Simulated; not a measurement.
What PBE and RPA@PBE cost for Ge6Si

Ge6Si has 7 atoms, and is taken here as neutral and with spin multiplicity 1. A run at the RPA@PBE/def2-SVP level (210 basis functions) took 13 s, on 4 threads of an Intel Xeon Platinum 8175M (Skylake), building on an earlier run.

Neighbour distances: Ge–Ge 2.67 to 2.74 Å, Ge–Si 2.57 to 2.73 Å. Single points, run with an electronic-structure code. Settings: no search from other starts. Each run used 4 threads of an Intel Xeon Platinum 8175M (Skylake).

Method     Basis                      Energy (hartree)  Correlation energy (hartree)  HOMO–LUMO gap (eV)  Wall time  Notes
PBE-D4     def2-SVP (210 functions)   −12748.05290      –                             1.99                3.8 s      started from an earlier run
r²SCAN-D4  def2-TZVP (325 functions)  −12751.62022      –                             2.17                16 s       started from an earlier run
HF         6-31G (175 functions)      −12739.06098      –                             7.45                7.5 s
B3LYP-D4   6-31G (175 functions)      −12749.80289      –                             3.11                8.5 s
PBE0-D4    def2-SVP (210 functions)   −12748.36202      –                             3.36                11 s       started from an earlier run
MP2        def2-SVP (210 functions)   −12740.98704      −1.48072                      –                   13 s       59 frozen orbitals; started from an earlier run
RPA@PBE    def2-SVP (210 functions)   −12741.39742      −1.99927                      –                   13 s       59 frozen orbitals; started from an earlier run

At the same numerical settings on the same kind of machine, B3LYP-D4/6-31G took about 1.1 times as long as HF/6-31G. No ratio to HF/6-31G is drawn for PBE0-D4/def2-SVP, MP2/def2-SVP or RPA@PBE/def2-SVP, since the runs differ in settings.

The RPA@PBE/def2-SVP run was launched with:
    dft run in.yaml --threads 4 --pin off --events-out ev --progress --plain --max-ram 4787MiB

Each time is the wall time of a single run on a host shared with other jobs, which makes it rough. The program was a development build of December 2026, and later builds may differ in speed. Results belong to these settings; their convergence is not shown here.
